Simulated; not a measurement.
# What PBE and RPA@PBE cost for C8H5MoO3

C8H5MoO3 has 17 atoms, and is taken here with a charge of −1 and with spin multiplicity 1. A run at the RPA@PBE/def2-SVPD level (303 basis functions) needed 14 s, on 4 threads of an Intel Xeon 6975P-C (Granite Rapids), building on an earlier run. Every run below took under a minute.

Neighbour distances: Mo–C 1.93 to 2.41 Å, C–O 1.18 Å, C–C 1.42 to 1.43 Å, C–H 1.09 Å. Single points, run with an electronic-structure code. Settings: no search from other starts. Hardware for each run: 4 threads of an Intel Xeon 6975P-C (Granite Rapids).

| Method | Basis | Energy (hartree) | Correlation energy (hartree) | HOMO–LUMO gap (eV) | Wall time | Notes |
| --- | --- | --- | --- | --- | --- | --- |
| PBE-D4 | def2-SVPD (303 functions) | −601.00816 | – | 3.37 | 3.7 s | core potential; started from an earlier run |
| r²SCAN-D4 | def2-TZVPD (501 functions) | −601.91654 | – | 3.70 | 15 s | core potential; started from an earlier run |
| HF | STO-3G (87 functions) | −4459.50525 | – | 10.87 | 0.80 s |  |
| B3LYP-D4 | def2-TZVPD (501 functions) | −602.19251 | – | 4.24 | 15 s | core potential; started from an earlier run |
| PBE0-D4 | def2-SVPD (303 functions) | −600.94687 | – | 5.07 | 6.0 s | core potential; started from an earlier run |
| MP2 | def2-SVPD (303 functions) | −599.82113 | −2.17406 | – | 9.5 s | 11 frozen orbitals; core potential; started from an earlier run |
| RPA@PBE | def2-SVPD (303 functions) | −600.61035 | −3.09471 | – | 14 s | 11 frozen orbitals; core potential; started from an earlier run |

No ratio to PBE-D4/def2-SVPD is drawn for the higher levels, because of different settings or a start from an earlier run. The highest filled level lies above zero in at least one run, where the extra charge is then held only by the finite basis.

The RPA@PBE/def2-SVPD run was launched with `dft run in.yaml --threads 4 --pin off --events-out ev --progress --plain --max-ram 6963MiB`.

Each time is the wall time of a single run on a shared host, where other jobs can slow it. The times of the program are those of a development build of December 2026. Results belong to these settings; their convergence is not shown here.
